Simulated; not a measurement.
# SiPHF at 10 levels of theory: results, times and hardware

SiPHF has 4 atoms, and is taken here with a charge of +1 and with spin multiplicity 3, which need not be its ground state. A run at the CCSDT(Q)/cc-pVDZ level (55 basis functions) needed 7.5 s, on one NVIDIA H100 GPU and 2 threads of an AMD EPYC 7R13 (Zen 3). Every run below took under a minute.

Neighbour distances: Si–P 2.09 Å, P–F 1.60 Å, Si–H 1.51 Å. Single points, computed with an electronic-structure code. Settings: cc-pVDZ (55 functions); unrestricted.

| Method | Energy (hartree) | Correlation energy (hartree) | Wall time | Hardware | Notes |
| --- | --- | --- | --- | --- | --- |
| PBE | −730.50381 | – | 2.1 s | 1 thread, AMD EPYC 7R13 (Zen 3) |  |
| r²SCAN | −730.80231 | – | 3.0 s | 1 thread, AMD EPYC 7R13 (Zen 3) | also forces |
| HF | −729.33650 | – | 1.3 s | 1 thread, AMD EPYC 7R13 (Zen 3) |  |
| B3LYP | −730.93220 | – | 1.6 s | 1 thread, AMD EPYC 7R13 (Zen 3) |  |
| PBE0 | −730.55068 | – | 2.0 s | 1 thread, AMD EPYC 7R13 (Zen 3) | also forces |
| ωB97M-V | −730.83217 | – | 8.0 s | 1 thread, AMD EPYC 7R13 (Zen 3) | also forces |
| B2PLYP | −730.56820 | – | 2.7 s | 1 thread, AMD EPYC 7R13 (Zen 3) | 11 frozen orbitals |
| RPA@PBE | −729.88959 | −0.59648 | 3.2 s | 1 thread, AMD EPYC 7R13 (Zen 3) | 11 frozen orbitals |
| CCSD(T) | −729.72572 | −0.38922 | 13 s | 1 thread, AMD EPYC 7R13 (Zen 3) | 11 frozen orbitals; also forces |
| CCSDT(Q) | −729.72879 | −0.39229 | 7.5 s | 1 × NVIDIA H100 + 2 threads, AMD EPYC 7R13 (Zen 3) | 11 frozen orbitals |

No ratio to PBE is drawn for the higher levels, because of different hardware or settings or searches for a lower state. CCSDT(Q) lies 3.07 millihartree below CCSD(T).

The CCSDT(Q) run was launched with `dft run in.yaml --threads 2 --pin off --events-out ev --progress --plain --max-ram 15360MiB --backend cuda --devices 0, --max-vram 18GiB`.

Each time is the wall time of a single run on a shared host, where other jobs can slow it. Other jobs may have used the GPU too. The times of the program are those of a development build of December 2026. Unless noted, its times include a search for a lower state from other starts. The results hold for the settings shown, and need not be converged.
